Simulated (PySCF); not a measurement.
Timings for C5H7F2NO: PBE0 and B3LYP

C5H7F2NO (SMILES FC(F)OC1=CCNC1) has 16 atoms, and is taken here as neutral and with spin multiplicity 1. A TDDFT calculation at the B3LYP/def2-SVPD level (245 basis functions) took 47 s in PySCF, on 1 thread of an Intel Xeon Platinum 8259CL (Cascade Lake). Every run below took under five minutes.

Neighbour distances include: C–F 1.34 to 1.36 Å, C–O 1.35 to 1.38 Å, C–N 1.46 to 1.47 Å, C–C 1.33 to 1.51 Å. TDDFT calculations with polarisability, computed with PySCF 2.14.0 (with in-house routines). Settings: def2-SVPD (245 functions); density fitting. Hardware for each run: 1 thread of an Intel Xeon Platinum 8259CL (Cascade Lake).

Method  Lowest singlet excitation (eV)  HOMO–LUMO gap (eV)  Wall time  Notes
B3LYP   5.70                            6.74                47 s       1 singlet and 2 triplets
PBE0    5.92                            7.23                61 s       6 singlets and 2 triplets

No cost ratio is given, since the runs differ in settings.

Times are wall-clock times, each measured once on a host shared with other jobs, which makes it rough. Results belong to these settings; their convergence is not shown here.
